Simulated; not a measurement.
LuAsO4 at 3 levels of theory: results, times and hardware

The system is a crystal of composition LuAsO4. A run at the PBE0 level (12 atoms, 4×4×4 k mesh) took 81 s, on 4 threads of an Intel Xeon Platinum 8488C (Sapphire Rapids). Every run below took under five minutes.

Starting cell: 12 atoms, space group I4_1/amd, edges of 5.834 Å, angles of 106.9°, 106.9° and 114.7°, 12.65 Å³ per atom. Relaxations of cell and atoms, run with an electronic-structure code. Settings: a 6×6×6 k mesh; no spin polarisation.

Method  Basis        Relaxed volume (Å³/atom)  Gap (eV)  Wall time  Hardware
PBE     PAW, 420 eV  13.02                     3.67      39 s       4 threads, Intel Xeon Gold 6455B (Sapphire Rapids)
r²SCAN  PAW, 500 eV  12.57                     4.72      24 s       8 threads, Intel Xeon 6975P-C (Granite Rapids)

No ratio is drawn from the two times, since the runs differ in hardware and settings.

Another cell: 12 atoms, space group I4_1/amd, edges of 5.823 Å, angles of 106.6°, 106.6° and 115.3°, 12.57 Å³ per atom. Single point with forces, stress, DOS, Bader charges, populations and fields on a grid, computed with an electronic-structure code. Settings: plane waves to 420 eV with PAW (an earlier set); a 4×4×4 k mesh; no spin polarisation. PBE0 took 81 s on 4 threads of an Intel Xeon Platinum 8488C (Sapphire Rapids). Result: gap 6.74 eV, pressure 0.1 GPa, largest force 0.330 eV/Å.

The PBE0 run was launched with:
    dft run input.yaml --threads 4 --pin off --max-ram 10240MiB --backend cpu --events-out ev --progress --plain --runs-dir out

Each time is the wall time of a single run on a shared host, where other jobs can slow it. The times of the program are those of a development build of December 2026. Gaps are read on the k mesh, which can miss the band edges. Results belong to these settings; their convergence is not shown here.
